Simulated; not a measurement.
Timings for CH2F2GeSi: HF and r²SCAN

CH2F2GeSi (SMILES C=[Si](F)[Ge][F]) has 7 atoms, and is taken here as neutral and with spin multiplicity 1. A run at the r²SCAN-D4/def2-SVP level (102 basis functions) took 7.2 s, on 2 threads of an AMD EPYC (Zen 3). Every run below took under ten seconds.

Neighbour distances include: Ge–Si 2.41 Å, Ge–F 1.82 Å, Si–F 1.66 Å, Si–C 1.77 Å. Single points, run with an electronic-structure code. Each one ran with 2 threads of an AMD EPYC (Zen 3).

Method     Basis                     Energy (hartree)  Wall time  Notes
r²SCAN-D4  def2-SVP (102 functions)  −2604.82669       7.2 s      no search from other starts
HF         STO-3G (44 functions)     −2571.87169       1.6 s

No cost ratio is given, since the runs differ in settings.

The r²SCAN-D4/def2-SVP run was launched with:
    dft run input.yaml --threads 2 --pin off --max-ram 4350MiB --events-out events.jsonl --progress --plain --runs-dir runs

Times are wall-clock times, each measured once on a host shared with other jobs, which makes it rough. The program was a development build of December 2026, and later builds may differ in speed. Unless noted, its times include a search for a lower state from other starts. The results hold for the settings shown, and need not be converged.
